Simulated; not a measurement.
# What HF and r²SCAN cost for CHBGaP

CHBGaP has 5 atoms, and is taken here as neutral and with spin multiplicity 1. A run at the r²SCAN-D4/def2-SVP level (83 basis functions) took 4.2 s, on 1 thread of an Intel Xeon at 2.5 GHz (Skylake/Cascade Lake). Every run below took under ten seconds.

Neighbour distances include: Ga–P 2.58 Å, Ga–C 2.42 Å, C–P 1.68 Å, B–C 1.37 Å. Single points, computed with an electronic-structure code. Hardware for each run: 1 thread of an Intel Xeon at 2.5 GHz (Skylake/Cascade Lake).

| Method | Basis | Energy (hartree) | Wall time | Notes |
| --- | --- | --- | --- | --- |
| r²SCAN-D4 | def2-SVP (83 functions) | −2329.20866 | 4.2 s | no search from other starts |
| HF | STO-3G (38 functions) | −2299.96838 | 6.9 s |  |

No cost ratio is given, since the runs differ in settings. A busy host probably lengthened the run of HF/STO-3G.

The r²SCAN-D4/def2-SVP run was launched with `dft run input.yaml --threads 1 --pin off --max-ram 2610MiB --events-out events.jsonl --progress --plain --runs-dir runs`.

Each time is the wall time of a single run on a host shared with other jobs, which makes it rough. The times of the program are those of a development build of December 2026. Unless noted, its times include a search for a lower state from other starts. The results hold for the settings shown, and need not be converged.
